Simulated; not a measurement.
The cost of calculations on CuSiHBrCl

CuSiHBrCl has 5 atoms, and is taken here as neutral and with spin multiplicity 1. A run at the r²SCAN-D4/def2-SVP level (104 basis functions) needed 1.9 s, on 1 thread of an AMD EPYC 9R45 (Zen 5). Every run below took under ten seconds.

Neighbour distances include: Si–Br 2.25 Å, Cu–Cl 2.17 Å, Cu–Si 2.63 Å, Si–Cl 2.16 Å. Single points, computed with an electronic-structure code. Each run used 1 thread of an AMD EPYC 9R45 (Zen 5).

Method     Basis                     Energy (hartree)  HOMO–LUMO gap (eV)  Wall time  Notes
r²SCAN-D4  def2-SVP (104 functions)  −4964.16681       2.12                1.9 s      no search from other starts
HF         STO-3G (55 functions)     −4905.76348       –                   2.8 s

No ratio is drawn from the two times, since the runs differ in settings.

The r²SCAN-D4/def2-SVP run was launched with:
    dft run input.yaml --threads 1 --pin off --max-ram 2610MiB --events-out events.jsonl --progress --plain --runs-dir runs

Times are wall-clock times, each measured once on a shared host, where other jobs can slow it. The times of the program are those of a development build of December 2026. Unless noted, its times include a search for a lower state from other starts. The results hold for the settings shown, and need not be converged.
